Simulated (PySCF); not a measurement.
CH3BF4Ge at 5 levels of theory: results, times and hardware

CH3BF4Ge (SMILES F[B](F)[GeH2][CH](F)F) has 10 atoms, and is taken here as neutral and with spin multiplicity 1. An NMR calculation at the PBE0/pcSseg-1 level (158 basis functions) finished in 13 s in PySCF, on 1 thread of an Arm Neoverse V2.

Neighbour distances include: Ge–C 1.99 Å, B–Ge 2.07 Å, C–F 1.35 to 1.36 Å, B–F 1.32 Å. NMR calculations, computed with PySCF 2.14.0 (with in-house routines). Settings: pcSseg-1 (158 functions); density fitting. Each one ran with 1 thread of an Arm Neoverse V2.

Method     Mean C shielding (ppm)  Mean H shielding (ppm)  HOMO–LUMO gap (eV)  Wall time
LDA        43.6                    25.66                   4.70                14 s
KT3        58.0                    26.61                   5.01                17 s
B97-2      59.6                    26.62                   6.97                13 s
BHandHLYP  62.7                    26.79                   9.65                14 s
PBE0       59.0                    26.47                   7.23                13 s

With matching settings and hardware, PBE0 took about as long as LDA.

Times are wall-clock times, each measured once on a shared host, where other jobs can slow it. The results hold for the settings shown, and need not be converged.
